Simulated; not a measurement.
# How long does CCSD(T) take for BNH3O2Cl?

BNH3O2Cl (SMILES O[B-]1(Cl)[NH2+]O1) has 8 atoms, and is taken here as neutral and with spin multiplicity 1. A run at the CCSD(T)/def2-SVP level (89 basis functions) needed 6.0 s, on 1 thread of an Intel Xeon 6975P-C (Granite Rapids). Every run below took under ten seconds.

Neighbour distances include: B–Cl 1.83 Å, N–O 1.45 Å, B–O 1.37 to 1.42 Å, B–N 1.68 Å. Single points, run with an electronic-structure code. Hardware for each run: 1 thread of an Intel Xeon 6975P-C (Granite Rapids).

| Method | Basis | Energy (hartree) | Correlation energy (hartree) | Wall time | Notes |
| --- | --- | --- | --- | --- | --- |
| MP2 | def2-TZVPP (208 functions) | −691.26646 | −0.97867 | 4.8 s | 9 frozen orbitals |
| CCSD(T) | def2-SVP (89 functions) | −690.66313 | −0.81185 | 6.0 s | 9 frozen orbitals |

No ratio is drawn from the two times, since the runs differ in settings.

Another geometry was used too. Neighbour distances include: B–Cl 1.81 Å, N–O 1.43 Å, B–O 1.36 to 1.41 Å, B–N 1.67 Å. Single point, computed with an electronic-structure code. Settings: def2-SVP (89 functions); no search from other starts. r²SCAN-D4 took 1.2 s on 1 thread of an Intel Xeon 6975P-C (Granite Rapids). Result: energy −691.66216 hartree, HOMO–LUMO gap 7.60 eV.

The CCSD(T)/def2-SVP run was launched with `dft run input.yaml --threads 1 --pin off --max-ram 2610MiB --events-out events.jsonl --progress --plain --runs-dir runs`.

Each time is the wall time of a single run on a host shared with other jobs, which makes it rough. The times of the program are those of a development build of December 2026. Unless noted, its times include a search for a lower state from other starts. Results belong to these settings; their convergence is not shown here.
